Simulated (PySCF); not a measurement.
# Timings for C7H5OS: revPBE and PBE0

C7H5OS (SMILES C#Cc1cc(C)c([S-])o1) has 14 atoms, and is taken here with a charge of −1 and with spin multiplicity 1. An NMR calculation at the PBE0/pcSseg-1 level (185 basis functions) finished in 26 s in PySCF, on 1 thread of an Arm Neoverse V1.

Neighbour distances: C–S 1.68 Å, C–O 1.36 to 1.38 Å, C–C 1.21 to 1.49 Å, C–H 1.05 to 1.09 Å. NMR calculations, run with PySCF 2.14.0 (with in-house routines). Settings: pcSseg-1 (185 functions); density fitting. Each one ran with 1 thread of an Arm Neoverse V1.
- revPBE: 37 s; mean C shielding 79.2 ppm, mean H shielding 28.46 ppm, HOMO–LUMO gap 2.47 eV
- PBE0 (also field gradients): 26 s; mean C shielding 80.0 ppm, mean H shielding 28.41 ppm, HOMO–LUMO gap 4.00 eV

No ratio is drawn from the two times, since the runs differ in settings.

Times are wall-clock times, each measured once on a host shared with other jobs, which makes it rough. Results belong to these settings; their convergence is not shown here.
